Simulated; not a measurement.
# What PBE and RPA@PBE cost for Na8Li2

Na8Li2 has 10 atoms, and is taken here with a charge of −1 and with spin multiplicity 2. A run at the RPA@PBE/def2-TZVPD level (314 basis functions) finished in 39 s, on 4 threads of an AMD EPYC 7B13 (Zen 3), building on an earlier run. Every run below took under five minutes.

Neighbour distances: Na–Na 3.42 to 4.15 Å, Na–Li 3.18 to 3.44 Å, Li–Li 2.88 Å. Single points, run with an electronic-structure code. Settings: unrestricted; no search from other starts. Each run used 4 threads of an AMD EPYC 7B13 (Zen 3).

| Method | Basis | Energy (hartree) | Correlation energy (hartree) | Wall time | Notes |
| --- | --- | --- | --- | --- | --- |
| LDA | def2-TZVPD (314 functions) | −1306.45804 | – | 8.0 s | started from an earlier run |
| PBE | def2-TZVPD (314 functions) | −1312.51966 | – | 20 s | started from an earlier run; also forces |
| r²SCAN | def2-TZVPD (314 functions) | −1313.20683 | – | 2.0 min | started from an earlier run |
| HF | STO-3G (82 functions) | −1292.53694 | – | 1.1 s |  |
| PBE0 | def2-TZVPD (314 functions) | −1312.63107 | – | 43 s | started from an earlier run |
| B2PLYP | def2-TZVPD (314 functions) | −1312.88011 | – | 79 s | 8 frozen orbitals; started from an earlier run |
| MP2 | def2-TZVPD (314 functions) | −1311.27097 | −1.50452 | 88 s | 8 frozen orbitals; started from an earlier run |
| RPA@PBE | def2-TZVPD (314 functions) | −1312.14233 | −2.43642 | 39 s | 8 frozen orbitals; started from an earlier run |

No ratio to PBE/def2-TZVPD is drawn for the higher levels, since the runs differ in settings. The highest filled level lies above zero in at least one run, where the extra charge is then held only by the finite basis. ⟨S²⟩ of the unrestricted determinant reaches 2.76, against 0.75 for a pure spin state.

The RPA@PBE/def2-TZVPD run was launched with `dft run in.yaml --threads 4 --pin off --events-out ev --progress --plain --max-ram 4787MiB`.

Times are wall-clock times, each measured once on a host shared with other jobs, which makes it rough. The program was a development build of December 2026, and later builds may differ in speed. Results belong to these settings; their convergence is not shown here.
